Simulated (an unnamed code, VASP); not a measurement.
How long does r²SCAN take for OsGe?

The system is a crystal of composition OsGe. A relaxation of cell and atoms at the r²SCAN level (2 atoms, 14×14×14 k mesh) took 42 s in the unnamed code, on 1 thread of an Intel Xeon Platinum 8259CL (Cascade Lake).

Starting cell: 2 atoms, space group Pm-3m, edges of 2.956 Å, angles of 90°, 12.92 Å³ per atom. Relaxation of cell and atoms, run with the unnamed code. Settings: plane waves to 500 eV with PAW; a 14×14×14 k mesh; no spin polarisation. r²SCAN took 42 s on 1 thread of an Intel Xeon Platinum 8259CL (Cascade Lake). Result: relaxed volume 13.89 Å³/atom, no gap.

Another cell: 2 atoms, space group Pm-3m, edges of 3.022 Å, angles of 90°, 13.79 Å³ per atom. Single point, computed with VASP 6.6.1. Settings: plane waves to 600 eV with PAW (Ge_d, Os); an 8×8×8 k mesh; no spin polarisation; PBEsol. Result: no gap, pressure 1.1 GPa.

The r²SCAN run was launched with:
    dft run input.yaml --threads 1 --pin off --max-ram 2048MiB --backend cpu --events-out ev --progress --plain --runs-dir out

Each time is the wall time of a single run on a shared host, where other jobs can slow it. The unnamed code was a development build of December 2026, and later builds may differ in speed. The results hold for the settings shown, and need not be converged.
